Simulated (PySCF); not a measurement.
# The cost of calculations on C5H7F2NOSi

C5H7F2NOSi (SMILES N#CC(F)(F)OC1CC[SiH2]1) has 17 atoms, and is taken here as neutral and with spin multiplicity 1. An NMR calculation at the PBE0/pcSseg-1 level (212 basis functions) finished in 39 s in PySCF, on 1 thread of an Arm Neoverse V2.

Neighbour distances include: Si–C 1.90 to 1.92 Å, C–F 1.35 to 1.36 Å, C–O 1.33 to 1.43 Å, C–N 1.15 Å. NMR calculations, run with PySCF 2.14.0 (with in-house routines). Settings: pcSseg-1 (212 functions); density fitting. Each one ran with 1 thread of an Arm Neoverse V2.

| Method | Mean C shielding (ppm) | Mean H shielding (ppm) | HOMO–LUMO gap (eV) | Wall time | Notes |
| --- | --- | --- | --- | --- | --- |
| KT2 | 119.2 | 28.06 | 5.62 | 48 s |  |
| PBE0 | 118.9 | 28.20 | 7.55 | 39 s | continuum solvent, dichloromethane |

No cost ratio is given, since the runs differ in settings.

Each time is the wall time of a single run on a host shared with other jobs, which makes it rough. Results belong to these settings; their convergence is not shown here.
